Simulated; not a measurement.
# The cost of calculations on C2H2LiO

C2H2LiO has 6 atoms, and is taken here as neutral and with spin multiplicity 2. A run at the CCSD(T)/def2-TZVP level (119 basis functions) needed 97 s, on 1 thread of an Intel Xeon at 2.5 GHz (Skylake/Cascade Lake).

Neighbour distances include: C–O 1.25 Å, C–C 1.38 Å, Li–O 1.81 Å, Li–C 2.00 to 2.14 Å. Single points, run with an electronic-structure code. Settings: unrestricted. Each one ran with 1 thread of an Intel Xeon at 2.5 GHz (Skylake/Cascade Lake).

| Method | Basis | Energy (hartree) | Correlation energy (hartree) | Dipole (D) | Wall time | Notes |
| --- | --- | --- | --- | --- | --- | --- |
| PBE0 | def2-TZVPD (149 functions) | −159.99078 | – | 4.87 | 15 s | also forces |
| CCSD(T) | def2-TZVP (119 functions) | −159.85578 | −0.61573 | – | 97 s | 3 frozen orbitals |

No cost ratio is given, since the runs differ in settings.

The CCSD(T)/def2-TZVP run was launched with `dft run input.yaml --threads 1 --pin off --max-ram 2610MiB --events-out events.jsonl --progress --plain --runs-dir runs`.

Times are wall-clock times, each measured once on a shared host, where other jobs can slow it. The program was a development build of December 2026, and later builds may differ in speed. Unless noted, its times include a search for a lower state from other starts. The results hold for the settings shown, and need not be converged.
